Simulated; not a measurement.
How long does r²SCAN take for ReTeCl2?

The system is a crystal of composition ReTeCl2. A run at the r²SCAN level (4 atoms, 8×8×6 k mesh) took 2.7 min, on 1 thread of an Arm Neoverse V2. Every run below took under five minutes.

Starting cell: 4 atoms, space group P4mm, edges of 4.407, 4.407 and 6.366 Å, angles of 90°, 30.91 Å³ per atom. Relaxation of cell and atoms, computed with an electronic-structure code. Further output: populations. Settings: plane waves to 420 eV with PAW; a 3×3×2 k mesh; spin-polarised. PBE took 86 s on 1 thread of an Arm Neoverse V2. Result: relaxed volume 32.09 Å³/atom, no gap, net moment 1.67 μB.

Another cell: 4 atoms, space group P4mm, edges of 4.599, 4.599 and 6.193 Å, angles of 90°, 32.74 Å³ per atom. Single point with forces, stress and populations, computed with an electronic-structure code. Settings: plane waves to 500 eV with PAW; an 8×8×6 k mesh; spin-polarised. r²SCAN took 2.7 min on 1 thread of an Arm Neoverse V2. Result: no gap, pressure −0.4 GPa, largest force 0.114 eV/Å, net moment 2.54 μB.

The r²SCAN run was launched with:
    dft run input.yaml --threads 1 --pin off --max-ram 2560MiB --backend cpu --events-out ev --progress --plain --runs-dir out

Times are wall-clock times, each measured once on a host shared with other jobs, which makes it rough. The program was a development build of December 2026, and later builds may differ in speed. With spin, its times can include a search for a lower state. The 3×3×2 mesh is coarse, and a denser one would cost more. Some runs may not have reached the lowest state. The results hold for the settings shown, and need not be converged.
